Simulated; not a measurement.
The cost of calculations on C2H7GeN

C2H7GeN (SMILES NC=[CH][GeH3]) has 11 atoms, and is taken here as neutral and with spin multiplicity 1. A run at the CCSD(T)/def2-SVP level (109 basis functions) finished in 6.6 s, on 2 threads of an AMD EPYC 9R45 (Zen 5). Every run below took under ten seconds.

Neighbour distances include: Ge–C 1.93 Å, C–N 1.38 Å, C–C 1.35 Å, Ge–H 1.54 to 1.55 Å. Single points, run with an electronic-structure code. Each one ran with 2 threads of an AMD EPYC 9R45 (Zen 5).

Method   Basis                       Energy (hartree)  Correlation energy (hartree)  Wall time  Notes
MP2      def2-TZVPP (239 functions)  −2210.45489       −0.80563                      3.6 s      12 frozen orbitals
CCSD(T)  def2-SVP (109 functions)    −2209.97049       −0.73710                      6.6 s      12 frozen orbitals

No ratio is drawn from the two times, since the runs differ in settings.

Another geometry was used too. Neighbour distances include: Ge–C 1.93 Å, C–N 1.37 Å, C–C 1.34 Å, Ge–H 1.49 to 1.50 Å. Single point, computed with an electronic-structure code. Settings: def2-SVP (109 functions); no search from other starts. r²SCAN-D4 took 0.87 s on 2 threads of an AMD EPYC 9R45 (Zen 5). Result: energy −2211.69735 hartree, HOMO–LUMO gap 4.98 eV.

The CCSD(T)/def2-SVP run was launched with:
    dft run input.yaml --threads 2 --pin off --max-ram 5220MiB --events-out events.jsonl --progress --plain --runs-dir runs

Times are wall-clock times, each measured once on a shared host, where other jobs can slow it. The times of the program are those of a development build of December 2026. Unless noted, its times include a search for a lower state from other starts. Results belong to these settings; their convergence is not shown here.
